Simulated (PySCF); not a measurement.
# C6H13As at 2 levels of theory: results, times and hardware

C6H13As (SMILES CCC1CC[AsH]C1) has 20 atoms, and is taken here as neutral and with spin multiplicity 1. An NMR calculation at the PBE0/pcSseg-1 level (208 basis functions) needed 99 s in PySCF, on 1 thread of an Intel Xeon at 2.5 GHz. Every run below took under five minutes.

Neighbour distances: C–As 1.98 to 2.00 Å, C–C 1.52 to 1.53 Å, As–H 1.53 Å, C–H 1.10 to 1.11 Å. NMR calculations, run with PySCF 2.14.0 (with in-house routines). Settings: pcSseg-1 (208 functions); density fitting. Hardware for each run: 1 thread of an Intel Xeon at 2.5 GHz.

| Method | Mean C shielding (ppm) | Mean H shielding (ppm) | HOMO–LUMO gap (eV) | Wall time | Notes |
| --- | --- | --- | --- | --- | --- |
| PBE0 | 153.3 | 29.79 | 7.38 | 99 s | also field gradients |
| mPW1PW91 | 152.4 | 29.85 | 7.42 | 97 s |  |

No cost ratio is given, since the runs differ in settings.

Each time is the wall time of a single run on a host shared with other jobs, which makes it rough. Results belong to these settings; their convergence is not shown here.
